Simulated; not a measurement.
# The cost of calculations on SiNH2F2

SiNH2F2 has 6 atoms, and is taken here with a charge of +1 and with spin multiplicity 1. A run at the RPA@PBE/def2-TZVP level (142 basis functions) took 5.7 s, on 1 thread of an Arm Neoverse V2. Every run below took under a minute.

Neighbour distances: Si–F 1.56 Å, Si–N 1.63 Å, N–H 1.02 Å. Single points, computed with an electronic-structure code. Settings: def2-TZVP (142 functions). Hardware for each run: 1 thread of an Arm Neoverse V2.

| Method | Energy (hartree) | Correlation energy (hartree) | Wall time | Notes |
| --- | --- | --- | --- | --- |
| PBE | −544.69639 | – | 2.5 s |  |
| SVWN5 | −542.23839 | – | 1.3 s |  |
| r²SCAN | −544.96400 | – | 5.1 s |  |
| HF | −543.41852 | – | 1.4 s |  |
| B3LYP | −545.11814 | – | 3.6 s |  |
| PBE0-D4 | −544.72413 | – | 3.3 s |  |
| ωB97M-V | −545.01820 | – | 11 s |  |
| B2PLYP | −544.83839 | – | 5.7 s | 8 frozen orbitals |
| MP2 | −544.21512 | −0.79660 | 2.2 s | 8 frozen orbitals |
| RPA@PBE | −544.57904 | −1.21364 | 5.7 s | 8 frozen orbitals |

On like hardware and at like settings, B2PLYP took about 2.3 times as long as PBE, MP2 about 0.90 times and RPA@PBE about 2.3 times. A ratio under one can come from fewer iterations or a quieter host.

The RPA@PBE run was launched with `dft run job.yaml --threads 1 --pin off --max-ram 3480MiB --events-out events.jsonl --progress --plain --runs-dir runs`.

Each time is the wall time of a single run on a host shared with other jobs, which makes it rough. The times of the program are those of a development build of December 2026. Unless noted, its times include a search for a lower state from other starts. The results hold for the settings shown, and need not be converged.
